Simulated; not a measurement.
# C6H8CuN3 at 2 levels of theory: results, times and hardware

C6H8CuN3 has 18 atoms, and is taken here with a charge of −1 and with spin multiplicity 2. A run at the PBE0-D4/def2-TZVP level (372 basis functions) took 17 s, on one NVIDIA H100 GPU and 2 threads of an AMD EPYC 7R13 (Zen 3).

Neighbour distances: Cu–C 1.86 to 1.90 Å, C–N 1.18 to 1.45 Å, C–C 1.37 Å, C–H 1.09 to 1.11 Å. Single points, computed with an electronic-structure code. Settings: def2-TZVP (372 functions); unrestricted; no search from other starts. Each one ran with one NVIDIA H100 GPU and 2 threads of an AMD EPYC 7R13 (Zen 3).
- PBE-D4 (started from an earlier run): 14 s; energy −2037.67021 hartree
- PBE0-D4: 17 s; energy −2037.67187 hartree

No cost ratio is given, since the runs differ in settings. The highest filled level lies above zero in at least one run, where the extra charge is then held only by the finite basis.

The PBE0-D4 run was launched with `dft run in.yaml --threads 2 --pin off --events-out ev --progress --plain --max-ram 32768MiB --backend cuda --devices 0, --max-vram 18GiB`.

Each time is the wall time of a single run on a shared host, where other jobs can slow it. Other jobs may have used the GPU too. The times of the program are those of a development build of December 2026. The results hold for the settings shown, and need not be converged.
